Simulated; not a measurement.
# The cost of calculations on BNOCl2

BNOCl2 (SMILES [N-]=[O+]B(Cl)Cl) has 5 atoms, and is taken here as neutral and with spin multiplicity 1. A run at the r²SCAN-D4/def2-SVP level (78 basis functions) took 6.1 s, on 1 thread of an Intel Xeon at 2.5 GHz (Skylake/Cascade Lake).

Neighbour distances: B–Cl 1.76 Å, N–O 1.21 Å, B–O 1.30 Å. Single points, computed with an electronic-structure code. Each run used 1 thread of an Intel Xeon at 2.5 GHz (Skylake/Cascade Lake).
- r²SCAN-D4 (def2-SVP, 78 functions; no search from other starts): 6.1 s; energy −1074.61758 hartree, HOMO–LUMO gap 0.34 eV
- HF (STO-3G, 33 functions): 2.1 s; energy −1061.09641 hartree

No ratio is drawn from the two times, since the runs differ in settings. A busy host probably lengthened the runs of r²SCAN-D4/def2-SVP and HF/STO-3G.

The r²SCAN-D4/def2-SVP run was launched with `dft run input.yaml --threads 1 --pin off --max-ram 2610MiB --events-out events.jsonl --progress --plain --runs-dir runs`.

Times are wall-clock times, each measured once on a shared host, where other jobs can slow it. The program was a development build of December 2026, and later builds may differ in speed. Unless noted, its times include a search for a lower state from other starts. The results hold for the settings shown, and need not be converged.
